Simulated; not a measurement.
# Timings for SeI2: PBE and r²SCAN

The system is a crystal of composition SeI2. A relaxation of cell and atoms at the r²SCAN level (3 atoms, 10×10×10 k mesh) finished in 2.1 min, on 1 thread of a virtual AMD Turin (Zen 5). Every run below took under five minutes.

Starting cell: 3 atoms, space group Fm-3m, edges of 5.733 Å, angles of 60°, 44.42 Å³ per atom. Relaxations of cell and atoms, computed with an electronic-structure code. Settings: a 10×10×10 k mesh; no spin polarisation.
- PBE (plane waves to 420 eV with PAW): 67 s on 1 thread of an Intel Xeon Platinum 8259CL (Cascade Lake); relaxed volume 36.27 Å³/atom, no gap
- r²SCAN (plane waves to 500 eV with PAW): 2.1 min on 1 thread of a virtual AMD Turin (Zen 5); relaxed volume 36.12 Å³/atom, no gap

No cost ratio is given, since the runs differ in hardware and settings.

The r²SCAN run was launched with `dft run input.yaml --threads 1 --pin off --max-ram 3072MiB --backend cpu --events-out ev --progress --plain --runs-dir out`.

Times are wall-clock times, each measured once on a host shared with other jobs, which makes it rough. The program was a development build of December 2026, and later builds may differ in speed. The results hold for the settings shown, and need not be converged.
